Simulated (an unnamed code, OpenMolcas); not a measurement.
# How long does MP2 take for CaCl?

CaCl has 2 atoms, and is taken here with a charge of −1 and with spin multiplicity 1. A run at the MP2/def2-SVP level (42 basis functions) finished in 0.70 s in the unnamed code, on 1 thread of an Arm Neoverse V1.

Neighbour distances: Ca–Cl 2.43 Å. Single points, run with the unnamed code.

| Method | Basis | Energy (hartree) | Correlation energy (hartree) | Wall time | Hardware | Notes |
| --- | --- | --- | --- | --- | --- | --- |
| PBE0 | def2-TZVPD (82 functions) | −1137.57240 | – | 0.92 s | 1 thread, Arm Neoverse V2 | no search from other starts |
| ωB97M-V | 6-31G* (54 functions) | −1137.78082 | – | 12 s | 1 thread, Arm Neoverse V1 | unrestricted |
| MP2 | def2-SVP (42 functions) | −1136.37781 | −0.25859 | 0.70 s | 1 thread, Arm Neoverse V1 | 10 frozen orbitals; unrestricted |

No ratio to PBE0/def2-TZVPD is drawn for MP2/def2-SVP, since the runs differ in hardware and settings.

Another geometry was used too. Neighbour distances: Ca–Cl 2.36 Å. Single point, run with OpenMolcas 26.06. Settings: cc-pVTZ (77 functions), revTPSS. Result: energy −1137.55941 hartree, HOMO–LUMO gap 1.50 eV.

The highest filled level lies above zero in at least one run, where the extra charge is then held only by the finite basis.

The MP2/def2-SVP run was launched with `dft run input.yaml --threads 1 --pin off --max-ram 3480MiB --events-out events.jsonl --progress --plain --runs-dir runs`.

Each time is the wall time of a single run on a shared host, where other jobs can slow it. The unnamed code was a development build of December 2026, and later builds may differ in speed. Unless noted, its times include a search for a lower state from other starts. Results belong to these settings; their convergence is not shown here.
